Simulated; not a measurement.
Timings for C2SeSn: HF and r²SCAN

C2SeSn (SMILES C1=[C]2[Sn-2][Se+2]=12) has 4 atoms, and is taken here as neutral and with spin multiplicity 1. A run at the r²SCAN-D4/def2-SVP level (86 basis functions) finished in 1.7 s, on 2 threads of an Arm Neoverse V2. Every run below took under ten seconds.

Neighbour distances: Sn–Se 2.54 Å, Sn–C 2.14 Å, C–Se 2.03 to 2.22 Å, C–C 1.31 Å. Single points, computed with an electronic-structure code. Each one ran with 2 threads of an Arm Neoverse V2.

Method     Basis                    Energy (hartree)  Wall time  Notes
r²SCAN-D4  def2-SVP (86 functions)  −2691.61645       1.7 s      no search from other starts; core potential
HF         STO-3G (55 functions)    −8411.50137       0.60 s

No ratio is drawn from the two times, since the runs differ in settings.

The r²SCAN-D4/def2-SVP run was launched with:
    dft run input.yaml --threads 2 --pin off --max-ram 4350MiB --events-out events.jsonl --progress --plain --runs-dir runs

Times are wall-clock times, each measured once on a host shared with other jobs, which makes it rough. The program was a development build of December 2026, and later builds may differ in speed. Unless noted, its times include a search for a lower state from other starts. The results hold for the settings shown, and need not be converged.
